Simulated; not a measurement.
# The cost of calculations on GaNH6

GaNH6 has 8 atoms, and is taken here with a charge of +1 and with spin multiplicity 2. A run at the CCSD(T)/def2-TZVPP level (163 basis functions) finished in 51 s, on 4 threads of an AMD EPYC 7B13 (Zen 3), building on an earlier run. Every run below took under a minute.

Neighbour distances: Ga–N 2.15 Å, Ga–H 1.58 Å, N–H 1.01 Å. Single points, computed with an electronic-structure code. Settings: unrestricted. Each one ran with 4 threads of an AMD EPYC 7B13 (Zen 3).
- PBE-D4 (def2-TZVP, 115 functions; no search from other starts; started from an earlier run): 1.1 s; energy −1982.51000 hartree
- r²SCAN-D4 (def2-TZVP, 115 functions; no search from other starts; started from an earlier run): 4.2 s; energy −1982.83326 hartree
- PBE0-D4 (def2-TZVP, 115 functions): 7.5 s; energy −1982.55233 hartree
- CCSD(T) (def2-TZVPP, 163 functions; 10 frozen orbitals; no search from other starts; started from an earlier run): 51 s; energy −1981.37161 hartree, correlation energy −0.50042 hartree

No ratio to PBE-D4/def2-TZVP is drawn for r²SCAN-D4/def2-TZVP, PBE0-D4/def2-TZVP or CCSD(T)/def2-TZVPP, because of different settings or a start from an earlier run.

The CCSD(T)/def2-TZVPP run was launched with `dft run in.yaml --threads 4 --pin off --events-out ev --progress --plain --max-ram 3916MiB`.

Times are wall-clock times, each measured once on a shared host, where other jobs can slow it. The program was a development build of December 2026, and later builds may differ in speed. Unless noted, its times include a search for a lower state from other starts. Results belong to these settings; their convergence is not shown here.
